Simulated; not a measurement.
# Na4GeO4: results and run times by method

The system is a periodic cell of composition Na4GeO4. A run at the r²SCAN level (18 atoms, 5×4×3 k mesh) needed 51 s, on 1 thread of an Intel Xeon 6975P-C (Granite Rapids). Every run below took under a minute.

Cell: 18 atoms, space group P-1, edges of 5.658, 5.664 and 8.546 Å, angles of 81.4°, 71.4° and 68.1°, 13.37 Å³ per atom. Single points with forces and stress, computed with an electronic-structure code. Settings: no spin polarisation.

| Method | Basis | k mesh | Gap (eV) | Pressure (GPa) | Largest force (eV/Å) | Wall time | Hardware | Notes |
| --- | --- | --- | --- | --- | --- | --- | --- | --- |
| PBE | PAW, 420 eV | 4×4×2 | 3.05 | 4.0 | 0.344 | 12 s | 4 threads, Arm Neoverse N1 |  |
| r²SCAN | PAW, 500 eV | 5×4×3 | 3.60 | 0.0 | 0.155 | 51 s | 1 thread, Intel Xeon 6975P-C (Granite Rapids) | also populations and field gradients |

No ratio is drawn from the two times, since the runs differ in hardware and settings.

The r²SCAN run was launched with `dft run input.yaml --threads 1 --pin off --max-ram 2560MiB --backend cpu --events-out ev --progress --plain --runs-dir out`.

Times are wall-clock times, each measured once on a host shared with other jobs, which makes it rough. The times of the program are those of a development build of December 2026. Gaps are read on the k mesh, which can miss the band edges. Results belong to these settings; their convergence is not shown here.
